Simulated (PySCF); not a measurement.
# What ωB97X-D and PBE0 cost for C9H12Si

C9H12Si (SMILES C#CC1=C(C(C)C)[SiH2]C=C1) has 22 atoms, and is taken here as neutral and with spin multiplicity 1. A run at the PBE0/def2-SVP level (204 basis functions) finished in 14 s in PySCF, on 1 thread of an Intel Xeon 6975P-C (Granite Rapids). Every run below took under a minute.

Neighbour distances: Si–C 1.88 to 1.89 Å, C–C 1.20 to 1.53 Å, Si–H 1.46 Å, C–H 1.05 to 1.10 Å. NMR calculation, run with PySCF 2.14.0 (with in-house routines). Settings: pcSseg-1 (237 functions); density fitting; continuum solvent, tetrahydrofuran. ωB97X-D took 50 s on 1 thread of an Intel Xeon 6975P-C (Granite Rapids). Result: mean C shielding 89.8 ppm, mean H shielding 28.77 ppm, HOMO–LUMO gap 8.12 eV.

The geometry is the same as above. Single point, run with PySCF 2.14.0 (with in-house routines). Settings: def2-SVP (204 functions); density fitting; continuum solvent, tetrahydrofuran. PBE0 took 14 s on 1 thread of an Intel Xeon 6975P-C (Granite Rapids). Result: energy −638.68325 hartree, HOMO–LUMO gap 4.68 eV, dipole 0.72 D.

Times are wall-clock times, each measured once on a shared host, where other jobs can slow it. Results belong to these settings; their convergence is not shown here.
